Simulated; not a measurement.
# What HF and r²SCAN cost for BSiSbH

BSiSbH has 4 atoms, and is taken here with a charge of −1 and with spin multiplicity 1. A run at the r²SCAN-D4/def2-SVPD level (84 basis functions) needed 1.1 s, on 1 thread of an Intel Xeon 6975P-C (Granite Rapids). Every run below took under ten seconds.

Neighbour distances: Si–Sb 3.12 Å, B–Sb 2.00 Å, B–Si 1.82 Å. No bond of normal length joins BSiSb and H, which come within 2.66 Å. Single points, run with an electronic-structure code. Each run used 1 thread of an Intel Xeon 6975P-C (Granite Rapids).

| Method | Basis | Energy (hartree) | HOMO–LUMO gap (eV) | Wall time | Notes |
| --- | --- | --- | --- | --- | --- |
| r²SCAN-D4 | def2-SVPD (84 functions) | −555.01542 | 1.11 | 1.1 s | no search from other starts; core potential |
| HF | STO-3G (42 functions) | −6561.45235 | – | 0.50 s |  |

No ratio is drawn from the two times, since the runs differ in settings. The highest filled level lies above zero in at least one run, where the extra charge is then held only by the finite basis.

The r²SCAN-D4/def2-SVPD run was launched with `dft run input.yaml --threads 1 --pin off --max-ram 2610MiB --events-out events.jsonl --progress --plain --runs-dir runs`.

Times are wall-clock times, each measured once on a host shared with other jobs, which makes it rough. The program was a development build of December 2026, and later builds may differ in speed. Unless noted, its times include a search for a lower state from other starts. Results belong to these settings; their convergence is not shown here.
